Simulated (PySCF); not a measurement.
# Timings for C5H15Ge2N: HSE06 and PBE0

C5H15Ge2N (SMILES C[CH2][GeH2][CH]1NC[CH2][GeH2]1) has 23 atoms, and is taken here as neutral and with spin multiplicity 1. A run at the PBE0/def2-SVP level (223 basis functions) needed 30 s in PySCF, on 1 thread of an Intel Xeon Platinum 8375C (Ice Lake).

Neighbour distances include: Ge–C 1.98 to 1.99 Å, C–N 1.45 to 1.46 Å, C–C 1.52 to 1.53 Å, Ge–H 1.50 to 1.51 Å. Single points, computed with PySCF 2.14.0 (with in-house routines). Settings: density fitting. Hardware for each run: 1 thread of an Intel Xeon Platinum 8375C (Ice Lake).

| Method | Basis | Energy (hartree) | HOMO–LUMO gap (eV) | Dipole (D) | Wall time |
| --- | --- | --- | --- | --- | --- |
| HSE06 | 6-31G* (178 functions) | −4406.89355 | 6.41 | 1.15 | 56 s |
| PBE0 | def2-SVP (223 functions) | −4406.76457 | 7.38 | 1.10 | 30 s |

No cost ratio is given, since the runs differ in settings.

Each time is the wall time of a single run on a shared host, where other jobs can slow it. The results hold for the settings shown, and need not be converged.
